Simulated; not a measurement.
IrO2 at 3 levels of theory: results, times and hardware

The system is a crystal of composition IrO2. A run at the r²SCAN+U level (6 atoms, 7×7×4 k mesh) took 2.2 min, on 2 threads of an Intel Xeon at 2.7 GHz. Every run below took under five minutes.

Cell: 6 atoms, space group R-3m, edges of 4.815, 4.815 and 9.629 Å, angles of 36°, 11.49 Å³ per atom. Single points with forces and stress, computed with an electronic-structure code. Settings: a 7×7×4 k mesh; spin-polarised.

Method    Basis        Gap (eV)  Pressure (GPa)  Largest force (eV/Å)  Wall time  Hardware                                                Notes
LDA+U     PAW, 420 eV  0.35      −6.6            1.606                 66 s       2 threads, Intel Xeon at 2.7 GHz                        U = 3 eV on Ir
PBEsol+U  PAW, 420 eV  none      0.3             1.552                 4.4 s      4 threads, Intel Xeon Platinum 8488C (Sapphire Rapids)  U = 8 eV on Ir; total moment held; also populations
r²SCAN+U  PAW, 500 eV  2.28      4.6             1.260                 2.2 min    2 threads, Intel Xeon at 2.7 GHz                        U = 5 eV on Ir

No ratio to LDA+U is drawn for r²SCAN+U, since the runs differ in settings. The forces show that the atoms are well away from equilibrium.

The r²SCAN+U run was launched with:
    dft run input.yaml --threads 2 --pin off --max-ram 5632MiB --backend cpu --events-out ev --progress --plain --runs-dir out

Each time is the wall time of a single run on a shared host, where other jobs can slow it. The program was a development build of December 2026, and later builds may differ in speed. With spin, its times can include a search for a lower state. Gaps are read on the k mesh, which can miss the band edges. Some runs may not have reached the lowest state. Results belong to these settings; their convergence is not shown here.
